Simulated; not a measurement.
# CHAlBP: results and run times by method

CHAlBP (SMILES [AlH][B+]C#P) has 5 atoms, and is taken here with a charge of +1 and with spin multiplicity 2. A run at the r²SCAN-D4/def2-SVP level (69 basis functions) needed 15 s, on 1 thread of an Intel Xeon 6975P-C (Granite Rapids). Every run below took under a minute.

Neighbour distances: C–P 1.62 Å, Al–B 1.96 Å, B–C 1.39 Å, Al–H 1.56 Å. Single points, run with an electronic-structure code. Settings: unrestricted. Each one ran with 1 thread of an Intel Xeon 6975P-C (Granite Rapids).

| Method | Basis | Energy (hartree) | Wall time | Notes |
| --- | --- | --- | --- | --- |
| r²SCAN-D4 | def2-SVP (69 functions) | −646.61393 | 15 s | no search from other starts |
| HF | STO-3G (29 functions) | −638.02938 | 1.4 s |  |

No cost ratio is given, since the runs differ in settings. ⟨S²⟩ of the unrestricted determinant reaches 1.56, against 0.75 for a pure spin state.

The r²SCAN-D4/def2-SVP run was launched with `dft run input.yaml --threads 1 --pin off --max-ram 2610MiB --events-out events.jsonl --progress --plain --runs-dir runs`.

Each time is the wall time of a single run on a host shared with other jobs, which makes it rough. The times of the program are those of a development build of December 2026. Unless noted, its times include a search for a lower state from other starts. Results belong to these settings; their convergence is not shown here.
